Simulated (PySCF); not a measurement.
# The cost of calculations on C3H9AlF3Si

C3H9AlF3Si (SMILES [CH3][AlH-]([CH2][SiH3])[C](F)(F)F) has 17 atoms, and is taken here with a charge of −1 and with spin multiplicity 1. An NMR calculation at the PBE0/6-311G** level (214 basis functions) took 25 s in PySCF, on 1 thread of an Intel Xeon 6975P-C (Granite Rapids).

Neighbour distances include: Si–C 1.87 Å, Al–C 2.02 to 2.11 Å, C–F 1.38 Å, Si–H 1.47 to 1.49 Å. NMR calculations, run with PySCF 2.14.0 (with in-house routines). Settings: density fitting. Each one ran with 1 thread of an Intel Xeon 6975P-C (Granite Rapids).
- B3LYP (pcSseg-1, 195 functions): 20 s; mean C shielding 139.4 ppm, mean H shielding 30.75 ppm, HOMO–LUMO gap 7.23 eV
- PBE0 (6-311G**, 214 functions; also field gradients): 25 s; mean C shielding 150.4 ppm, mean H shielding 30.84 ppm, HOMO–LUMO gap 7.35 eV

No ratio is drawn from the two times, since the runs differ in settings.

Times are wall-clock times, each measured once on a host shared with other jobs, which makes it rough. Results belong to these settings; their convergence is not shown here.
